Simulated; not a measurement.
# GaGe2H3 at 2 levels of theory: results, times and hardware

GaGe2H3 (SMILES [Ga][GeH]=[GeH2]) has 6 atoms, and is taken here as neutral and with spin multiplicity 1. A run at the r²SCAN-D4/def2-SVP level (111 basis functions) took 2.3 s, on 2 threads of an Arm Neoverse V2. Every run below took under ten seconds.

Neighbour distances: Ge–Ge 2.60 Å, Ga–Ge 2.51 Å, Ge–H 1.70 to 1.78 Å. Single points, computed with an electronic-structure code. Each one ran with 2 threads of an Arm Neoverse V2.
- r²SCAN-D4 (def2-SVP, 111 functions; no search from other starts): 2.3 s; energy −6079.79822 hartree
- HF (STO-3G, 57 functions): 2.0 s; energy −6005.87213 hartree

No ratio is drawn from the two times, since the runs differ in settings.

The r²SCAN-D4/def2-SVP run was launched with `dft run input.yaml --threads 2 --pin off --max-ram 4350MiB --events-out events.jsonl --progress --plain --runs-dir runs`.

Times are wall-clock times, each measured once on a host shared with other jobs, which makes it rough. The program was a development build of December 2026, and later builds may differ in speed. Unless noted, its times include a search for a lower state from other starts. Results belong to these settings; their convergence is not shown here.
